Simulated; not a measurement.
# How long does CCSDT(Q) take for ZrS?

ZrS has 2 atoms, and is taken here with a charge of +1 and with spin multiplicity 6, which need not be its ground state. A run at the CCSDT(Q)/def2-TZVPP level (98 basis functions) finished in 45 s, on one NVIDIA H100 GPU and 2 threads of an AMD EPYC 7R13 (Zen 3). Every run below took under five minutes.

Neighbour distances: Zr–S 2.45 Å. Single points, computed with an electronic-structure code. Settings: unrestricted; core potential.

| Method | Basis | Energy (hartree) | Correlation energy (hartree) | Wall time | Hardware | Notes |
| --- | --- | --- | --- | --- | --- | --- |
| PBE | def2-TZVPP (98 functions) | −444.63338 | – | 17 s | 1 × NVIDIA H100 + 2 threads, AMD EPYC 7R13 (Zen 3) |  |
| r²SCAN | def2-TZVPP (98 functions) | −444.79755 | – | 25 s | 1 × NVIDIA H100 + 2 threads, AMD EPYC 7R13 (Zen 3) |  |
| HF | def2-TZVPP (98 functions) | −443.75276 | – | 10 s | 1 thread, AMD EPYC 7R13 (Zen 3) |  |
| B3LYP | def2-TZVPP (98 functions) | −444.82937 | – | 16 s | 1 × NVIDIA H100 + 2 threads, AMD EPYC 7R13 (Zen 3) |  |
| PBE0 | def2-TZVPP (98 functions) | −444.65303 | – | 8.0 s | 1 × NVIDIA H100 + 2 threads, AMD EPYC 7R13 (Zen 3) |  |
| ωB97M-V | def2-TZVPP (98 functions) | −444.69269 | – | 29 s | 1 × NVIDIA H100 + 2 threads, AMD EPYC 7R13 (Zen 3) |  |
| PBE-QIDH | def2-TZVPP (98 functions) | −444.42444 | – | 22 s | 1 × NVIDIA H100 + 2 threads, AMD EPYC 7R13 (Zen 3) | 9 frozen orbitals |
| RPA@PBE | def2-TZVPP (98 functions) | −444.05404 | −0.32419 | 27 s | 1 × NVIDIA H100 + 2 threads, AMD EPYC 7R13 (Zen 3) | 9 frozen orbitals |
| CCSD(T) | def2-TZVPP (98 functions) | −443.92990 | −0.17714 | 21 s | 1 × NVIDIA H100 + 2 threads, AMD EPYC 7R13 (Zen 3) | 9 frozen orbitals |
| CCSD(T) | def2-QZVPP (151 functions) | −443.95480 | −0.18933 | 2.1 min | 1 × NVIDIA H100 + 2 threads, AMD EPYC 7R13 (Zen 3) | 9 frozen orbitals |
| CCSDT(Q) | def2-TZVPP (98 functions) | −443.93137 | −0.17860 | 45 s | 1 × NVIDIA H100 + 2 threads, AMD EPYC 7R13 (Zen 3) | 9 frozen orbitals |

No ratio to PBE/def2-TZVPP is drawn for the higher levels, because of different settings or searches for a lower state. CCSDT(Q)/def2-TZVPP lies 1.47 millihartree below CCSD(T)/def2-TZVPP.

The CCSDT(Q)/def2-TZVPP run was launched with `dft run in.yaml --threads 2 --pin off --events-out ev --progress --plain --max-ram 24576MiB --backend cuda --devices 0, --max-vram 18GiB`.

Each time is the wall time of a single run on a host shared with other jobs, which makes it rough. Other jobs may have used the GPU too. The program was a development build of December 2026, and later builds may differ in speed. Unless noted, its times include a search for a lower state from other starts. Results belong to these settings; their convergence is not shown here.
